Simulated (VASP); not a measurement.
# PuBr2 at 2 levels of theory: results, times and hardware

The system is a crystal of composition PuBr2. A run at the HSE06 level (3 atoms, 4×4×4 k mesh) needed 28 min in VASP, with 4 MPI ranks on an Intel Xeon Platinum 8375C (Ice Lake).

Cell: 3 atoms, space group Fm-3m, edges of 5.237 Å, angles of 60°, 33.85 Å³ per atom. Single points with populations and fields on a grid, computed with VASP 6.6.1. Settings: spin-polarised.

| Method | Basis | k mesh | Gap (eV) | Pressure (GPa) | Net moment (μB) | Wall time | Hardware | Notes |
| --- | --- | --- | --- | --- | --- | --- | --- | --- |
| PBE+U | PAW (Br, Pu), 500 eV | 6×6×6 | 1.19 | 0.0 | 6.00 | 1.7 min | 1 MPI rank, AMD EPYC 7R13 (Zen 3) | U = 4 eV on Pu |
| HSE06 | PAW (Br, Pu), 400 eV | 4×4×4 | 0.90 | −1.1 | 6.00 | 28 min | 4 MPI ranks, Intel Xeon Platinum 8375C (Ice Lake) |  |

No ratio is drawn from the two times, since the runs differ in hardware and settings. The time of HSE06 includes a first step with PBE, which took 20 s. A busy host probably lengthened the run of PBE+U.

Each step of the HSE06 run was launched with `mpirun -np 4 vasp_std > vasp.out`.

Each time is the wall time of a single run on a shared host, where other jobs can slow it. Gaps are read on the k mesh, which can miss the band edges. Some runs may not have reached the lowest state. Results belong to these settings; their convergence is not shown here.
